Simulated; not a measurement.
# How long does PBE0 take for C9H14BrN?

C9H14BrN has 25 atoms, and is taken here with a charge of +1 and with spin multiplicity 2. A run at the PBE0-D4/def2-TZVP level (442 basis functions) finished in 69 s, on 4 threads of an Arm Neoverse V1. Every run below took under five minutes.

Neighbour distances: C–N 1.37 to 1.47 Å, C–C 1.37 to 1.53 Å, C–H 1.09 to 1.11 Å. No bond of normal length joins C9H14N and Br, which come within 2.49 Å. Single points, run with an electronic-structure code. Settings: def2-TZVP (442 functions); unrestricted; no search from other starts. Each one ran with 4 threads of an Arm Neoverse V1.

| Method | Energy (hartree) | Wall time | Notes |
| --- | --- | --- | --- |
| PBE-D4 | −2979.25803 | 25 s | started from an earlier run |
| PBE0-D4 | −2979.38996 | 69 s |  |
| r²SCAN0-D4 | −2979.86458 | 88 s | started from an earlier run |

No ratio to PBE-D4 is drawn for PBE0-D4 or r²SCAN0-D4, because of different settings or a start from an earlier run.

The PBE0-D4 run was launched with `dft run in.yaml --threads 4 --pin off --events-out ev --progress --plain --max-ram 6963MiB`.

Times are wall-clock times, each measured once on a host shared with other jobs, which makes it rough. The times of the program are those of a development build of December 2026. Results belong to these settings; their convergence is not shown here.
